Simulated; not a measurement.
C2F at 2 levels of theory: results, times and hardware

C2F (SMILES [C-]#CF) has 3 atoms, and is taken here with a charge of −1 and with spin multiplicity 3, which need not be its ground state. A run at the CCSD(T)/def2-TZVPPD level (114 basis functions) finished in 12 s, on 2 threads of an Arm Neoverse V2. Every run below took under a minute.

Neighbour distances: C–F 1.42 Å, C–C 1.33 Å. Single points, computed with an electronic-structure code. Settings: unrestricted. Hardware for each run: 2 threads of an Arm Neoverse V2.

Method   Basis                        Energy (hartree)  Correlation energy (hartree)  Wall time  Notes
PBE0     def2-TZVPD (114 functions)   −175.73144        –                             2.8 s      also forces
CCSD(T)  def2-TZVPPD (114 functions)  −175.60373        −0.56094                      12 s       3 frozen orbitals

No cost ratio is given, since the runs differ in settings. The highest filled level lies above zero in at least one run, where the extra charge is then held only by the finite basis. The T1 diagnostic reaches 0.052, so coupled cluster is less dependable here than usual.

The CCSD(T)/def2-TZVPPD run was launched with:
    dft run input.yaml --threads 2 --pin off --max-ram 4350MiB --events-out events.jsonl --progress --plain --runs-dir runs

Times are wall-clock times, each measured once on a shared host, where other jobs can slow it. The program was a development build of December 2026, and later builds may differ in speed. Unless noted, its times include a search for a lower state from other starts. Results belong to these settings; their convergence is not shown here.
